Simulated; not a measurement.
# CH2ClFMg at 6 levels of theory: results, times and hardware

CH2ClFMg has 6 atoms, and is taken here as neutral and with spin multiplicity 1. A run at the CCSD(T)/def2-TZVPP level (164 basis functions) took 53 s, on 2 threads of an Arm Neoverse V2.

Neighbour distances include: Mg–Cl 2.53 Å, C–Cl 1.88 Å, Mg–F 1.75 Å, Mg–C 2.06 Å. Single points, run with an electronic-structure code. Settings: def2-TZVPP (164 functions). Each run used 2 threads of an Arm Neoverse V2.
- PBE-D4: 1.6 s; energy −799.10883 hartree
- r²SCAN-D4: 3.9 s; energy −799.44618 hartree
- B3LYP-D4: 2.4 s; energy −799.61197 hartree
- PBE0-D4: 2.2 s; energy −799.16675 hartree, HOMO–LUMO gap 6.30 eV
- ωB97M-V: 8.0 s; energy −799.48885 hartree
- CCSD(T) (8 frozen orbitals): 53 s; energy −798.58359 hartree, correlation energy −0.87379 hartree

On like hardware and at like settings, r²SCAN-D4 took about 2.4 times as long as PBE-D4, ωB97M-V about 5.0 times and CCSD(T) about 33 times.

The CCSD(T) run was launched with `dft run in.yaml --threads 2 --pin off --events-out ev --progress --plain --max-ram 4352MiB`.

Each time is the wall time of a single run on a host shared with other jobs, which makes it rough. The times of the program are those of a development build of December 2026. Unless noted, its times include a search for a lower state from other starts. Results belong to these settings; their convergence is not shown here.
